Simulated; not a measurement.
# C4H3N3S: results and run times by method

C4H3N3S (SMILES N#Cc1cn(S)cn1) has 11 atoms, and is taken here as neutral and with spin multiplicity 3, which need not be its ground state. A run at the PBE0/def2-SVPD level (191 basis functions) needed 19 s, on 2 threads of an Arm Neoverse V2.

Neighbour distances include: N–S 1.73 Å, C–N 1.17 to 1.39 Å, C–C 1.39 to 1.43 Å, S–H 1.37 Å. Single point, computed with an electronic-structure code. Settings: def2-SVPD (191 functions); unrestricted. PBE0 took 19 s on 2 threads of an Arm Neoverse V2. Result: energy −715.64873 hartree.

Another geometry was used too. Neighbour distances include: N–S 1.71 Å, C–N 1.15 to 1.37 Å, C–C 1.37 to 1.41 Å, S–H 1.34 Å. Single point, run with an electronic-structure code. Settings: def2-SVP (131 functions); unrestricted; no search from other starts. r²SCAN-D4 took 7.5 s on 2 threads of an Arm Neoverse V2. Result: energy −715.92286 hartree.

The PBE0/def2-SVPD run was launched with `dft run input.yaml --threads 2 --pin off --max-ram 5220MiB --events-out events.jsonl --progress --plain --runs-dir runs`.

Times are wall-clock times, each measured once on a shared host, where other jobs can slow it. The times of the program are those of a development build of December 2026. Unless noted, its times include a search for a lower state from other starts. The results hold for the settings shown, and need not be converged.
